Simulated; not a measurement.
GaAlNH5O at 11 levels of theory: results, times and hardware

GaAlNH5O (SMILES [NH2][GaH][O][AlH2]) has 9 atoms, and is taken here as neutral and with spin multiplicity 1. A run at the CCSD(T)/def2-TZVPP level (222 basis functions) finished in 45 s, on 4 threads of an Intel Xeon Platinum 8488C (Sapphire Rapids).

Neighbour distances include: Ga–O 1.77 Å, Ga–N 1.81 Å, Al–O 1.67 Å, Ga–H 1.55 Å. Single points, computed with an electronic-structure code. Each one ran with 4 threads of an Intel Xeon Platinum 8488C (Sapphire Rapids).

Method     Basis                       Energy (hartree)  Correlation energy (hartree)  HOMO–LUMO gap (eV)  Dipole (D)  Wall time  Notes
LDA        def2-TZVPP (222 functions)  −2295.32147       –                             4.44                –           0.70 s
revPBE-D4  def2-TZVPP (222 functions)  −2300.19523       –                             4.51                –           1.1 s
B97M-V     def2-TZVPP (222 functions)  −2299.96984       –                             4.92                –           3.4 s
r²SCAN-D4  def2-TZVPP (222 functions)  −2300.31864       –                             5.14                1.76        2.3 s      also forces
HSE06-D4   def2-TZVPP (222 functions)  −2299.89495       –                             5.84                –           1.9 s
LC-ωPBE    def2-TZVPP (222 functions)  −2300.01459       –                             11.46               –           1.6 s
PBE0-D4    def2-TZVPP (222 functions)  −2299.90848       –                             6.61                –           1.7 s
PBE-QIDH   def2-TZVPP (222 functions)  −2299.46719       –                             –                   –           3.0 s      16 frozen orbitals
MP2        def2-QZVPP (423 functions)  −2298.66389       −1.05106                      –                   –           12 s       16 frozen orbitals
RPA@PBE    def2-TZVPP (222 functions)  −2298.71191       −1.22445                      –                   –           2.8 s      16 frozen orbitals
CCSD(T)    def2-TZVPP (222 functions)  −2298.36857       −0.81081                      –                   –           45 s       16 frozen orbitals

With matching settings and hardware, PBE-QIDH/def2-TZVPP took about 2.8 times as long as revPBE-D4/def2-TZVPP, RPA@PBE/def2-TZVPP about 2.7 times and CCSD(T)/def2-TZVPP about 43 times. No ratio to revPBE-D4/def2-TZVPP is drawn for r²SCAN-D4/def2-TZVPP or MP2/def2-QZVPP, since the runs differ in settings.

The CCSD(T)/def2-TZVPP run was launched with:
    dft run in.yaml --threads 4 --pin off --events-out ev --progress --plain --max-ram 10444MiB

Times are wall-clock times, each measured once on a host shared with other jobs, which makes it rough. The times of the program are those of a development build of December 2026. Unless noted, its times include a search for a lower state from other starts. Results belong to these settings; their convergence is not shown here.
